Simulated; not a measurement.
# How long does r²SCAN take for Mg2ZnTeS2?

The system is a crystal of composition Mg2ZnTeS2. A run at the r²SCAN level (6 atoms, 8×8×8 k mesh) took 52 s, on 1 thread of an Intel Xeon 6975P-C (Granite Rapids).

Cell: 6 atoms, space group Imm2, edges of 7.139 Å, angles of 146°, 60.7° and 131.3°, 25.24 Å³ per atom. Single points with forces and stress, computed with an electronic-structure code. Settings: an 8×8×8 k mesh; no spin polarisation. Hardware for each run: 1 thread of an Intel Xeon 6975P-C (Granite Rapids).
- PBE (plane waves to 420 eV with PAW; also bands on a path, DOS, Bader charges, populations and fields on a grid): 4.1 min; gap 1.85 eV, pressure 0.0 GPa, largest force 0.010 eV/Å
- r²SCAN (plane waves to 500 eV with PAW): 52 s; gap 2.43 eV, pressure −1.2 GPa, largest force 0.077 eV/Å

No cost ratio is given, since the runs differ in settings.

The r²SCAN run was launched with `dft run input.yaml --threads 1 --pin off --max-ram 2560MiB --backend cpu --events-out ev --progress --plain --runs-dir out`.

Each time is the wall time of a single run on a host shared with other jobs, which makes it rough. The times of the program are those of a development build of December 2026. Gaps are read on the k mesh, which can miss the band edges. The results hold for the settings shown, and need not be converged.
